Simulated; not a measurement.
# CH2ClGe: results and run times by method

CH2ClGe has 5 atoms, and is taken here as neutral and with spin multiplicity 2. A run at the r²SCAN-D4/def2-SVP level (74 basis functions) needed 9.9 s, on 1 thread of an Arm Neoverse V1.

Neighbour distances: Ge–C 1.77 Å, C–Cl 1.65 Å. No bond of normal length joins CClGe, H and H, which come within 0.80 Å. Single points, run with an electronic-structure code. Settings: unrestricted. Each one ran with 1 thread of an Arm Neoverse V1.

| Method | Basis | Energy (hartree) | Wall time | Notes |
| --- | --- | --- | --- | --- |
| r²SCAN-D4 | def2-SVP (74 functions) | −2575.86713 | 9.9 s | no search from other starts |
| HF | STO-3G (34 functions) | −2544.71226 | 2.5 s |  |

No cost ratio is given, since the runs differ in settings. ⟨S²⟩ of the unrestricted determinant reaches 1.39, against 0.75 for a pure spin state.

The r²SCAN-D4/def2-SVP run was launched with `dft run input.yaml --threads 1 --pin off --max-ram 2610MiB --events-out events.jsonl --progress --plain --runs-dir runs`.

Each time is the wall time of a single run on a shared host, where other jobs can slow it. The program was a development build of December 2026, and later builds may differ in speed. Unless noted, its times include a search for a lower state from other starts. The results hold for the settings shown, and need not be converged.
